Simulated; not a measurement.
The cost of calculations on C2H3CuOS

C2H3CuOS has 8 atoms, and is taken here as neutral and with spin multiplicity 1. A run at the CCSD(T)/def2-TZVP level (193 basis functions) needed 21 s, on 4 threads of an AMD EPYC 9R45 (Zen 5), building on an earlier run. Every run below took under a minute.

Neighbour distances include: Cu–S 2.13 Å, Cu–C 1.79 Å, C–S 1.84 Å, C–O 1.14 Å. Single points, run with an electronic-structure code. Settings: no search from other starts. Each run used 4 threads of an AMD EPYC 9R45 (Zen 5).

Method     Basis                      Energy (hartree)  Correlation energy (hartree)  HOMO–LUMO gap (eV)  Wall time  Notes
PBE-D4     def2-TZVP (193 functions)  −2191.50233       –                             1.79                0.80 s     started from an earlier run
revPBE-D4  def2-TZVP (193 functions)  −2191.89157       –                             1.82                0.80 s     started from an earlier run
B97M-V     def2-TZVP (193 functions)  −2191.61879       –                             2.12                2.5 s      started from an earlier run
r²SCAN-D4  def2-TZVP (193 functions)  −2191.96480       –                             2.09                1.4 s      started from an earlier run
HF         6-31G (73 functions)       −2188.40545       –                             8.78                0.25 s
PBE0-D4    def2-TZVP (193 functions)  −2191.51807       –                             3.50                1.1 s      started from an earlier run
ωB97M-V    def2-TZVP (193 functions)  −2191.90833       –                             7.65                3.0 s      started from an earlier run
ωB97X-V    def2-TZVP (193 functions)  −2191.80133       –                             7.85                2.8 s      started from an earlier run
RPA@PBE    def2-TZVP (193 functions)  −2190.50702       −1.71103                      –                   1.6 s      17 frozen orbitals; started from an earlier run
CCSD(T)    def2-TZVP (193 functions)  −2190.09549       −1.19420                      –                   21 s       17 frozen orbitals; started from an earlier run

No ratio to PBE-D4/def2-TZVP is drawn for the higher levels, because of a start from an earlier run.

The CCSD(T)/def2-TZVP run was launched with:
    dft run in.yaml --threads 4 --pin off --events-out ev --progress --plain --max-ram 3916MiB

Each time is the wall time of a single run on a host shared with other jobs, which makes it rough. The times of the program are those of a development build of December 2026. The results hold for the settings shown, and need not be converged.
